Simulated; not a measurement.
# How long does CCSD(T) take for CH4BOS?

CH4BOS (SMILES [CH2+]SBO) has 8 atoms, and is taken here with a charge of +1 and with spin multiplicity 1. A run at the CCSD(T)/def2-TZVPP level (191 basis functions) needed 38 s, on 2 threads of an Arm Neoverse V2. Every run below took under a minute.

Neighbour distances include: C–S 1.61 Å, B–S 1.94 Å, B–O 1.31 Å, O–H 0.97 Å. Single points, run with an electronic-structure code. Settings: def2-TZVPP (191 functions). Each one ran with 2 threads of an Arm Neoverse V2.

| Method | Energy (hartree) | Correlation energy (hartree) | HOMO–LUMO gap (eV) | Wall time | Notes |
| --- | --- | --- | --- | --- | --- |
| PBE-D4 | −538.25426 | – | – | 1.6 s |  |
| r²SCAN-D4 | −538.49024 | – | – | 3.4 s |  |
| B3LYP-D4 | −538.62977 | – | – | 2.2 s |  |
| PBE0-D4 | −538.29396 | – | 5.56 | 2.3 s |  |
| ωB97M-V | −538.51981 | – | – | 7.0 s |  |
| CCSD(T) | −537.84213 | −0.71756 | – | 38 s | 8 frozen orbitals |

With matching settings and hardware, r²SCAN-D4 took about 2.1 times as long as PBE-D4, ωB97M-V about 4.2 times and CCSD(T) about 23 times.

The CCSD(T) run was launched with `dft run in.yaml --threads 2 --pin off --events-out ev --progress --plain --max-ram 4352MiB`.

Each time is the wall time of a single run on a host shared with other jobs, which makes it rough. The program was a development build of December 2026, and later builds may differ in speed. Unless noted, its times include a search for a lower state from other starts. The results hold for the settings shown, and need not be converged.
